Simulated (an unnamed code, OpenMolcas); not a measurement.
# How long does CCSD(T) take for CH3S2?

CH3S2 has 6 atoms, and is taken here with a charge of +1 and with spin multiplicity 1. A run at the CCSD(T)/def2-SVPD level (98 basis functions) needed 3.9 min in OpenMolcas, on 1 thread of an Arm Neoverse V1.

Neighbour distances: S–S 1.94 Å, C–S 1.80 Å, C–H 1.09 Å. Single points, computed with OpenMolcas 26.06. Settings: def2-SVPD (98 functions). Hardware for each run: 1 thread of an Arm Neoverse V1.

| Method | Energy (hartree) | Correlation energy (hartree) | HOMO–LUMO gap (eV) | Wall time | Notes |
| --- | --- | --- | --- | --- | --- |
| PBE | −835.29281 | – | 0.56 | 45 s |  |
| SVWN5 | −832.57533 | – | 0.51 | 34 s |  |
| TPSS | −835.74352 | – | 0.69 | 75 s |  |
| r²SCAN | −835.60244 | – | 0.77 | 70 s |  |
| HF | −834.06831 | – | 9.20 | 11 s |  |
| B3LYP | −835.71668 | – | 2.23 | 45 s |  |
| BHLYP | −835.64301 | – | 4.80 | 38 s |  |
| PBE0 | −835.35250 | – | 2.64 | 46 s |  |
| B2PLYP | −835.36437 | – | – | 38 s | 11 frozen orbitals |
| MP2 | −834.49135 | −0.42304 | – | 11 s | 11 frozen orbitals |
| CCSD(T) | −834.55275 | −0.48445 | – | 3.9 min | 11 frozen orbitals; Cholesky decomposition |

At the same numerical settings on the same kind of machine, PBE0 took about as long as PBE, B2PLYP about 0.84 times as long and MP2 about 0.25 times as long. A ratio under one can come from fewer iterations or a quieter host. No ratio to PBE is drawn for CCSD(T), since the runs differ in settings.

Another geometry was used too. Neighbour distances: S–S 1.86 Å, C–S 1.77 Å, C–H 1.09 to 1.10 Å. Single points, computed with the unnamed code. Settings: def2-TZVPP. Each run used 4 threads of an Arm Neoverse V2.

| Method | Energy (hartree) | Correlation energy (hartree) | Notes |
| --- | --- | --- | --- |
| PBE-D4 | −835.62159 | – |  |
| r²SCAN-D4 | −835.92759 | – |  |
| ωB97M-V | −835.93811 | – |  |
| B2PLYP | −835.71574 | – | 11 frozen orbitals |
| CCSD(T) | −834.97239 | −0.57615 | 11 frozen orbitals |

The CCSD(T)/def2-SVPD run was launched with `pymolcas test.inp > test.log`.

Times are wall-clock times, each measured once on a shared host, where other jobs can slow it. The unnamed code was a development build of December 2026. Results belong to these settings; their convergence is not shown here.
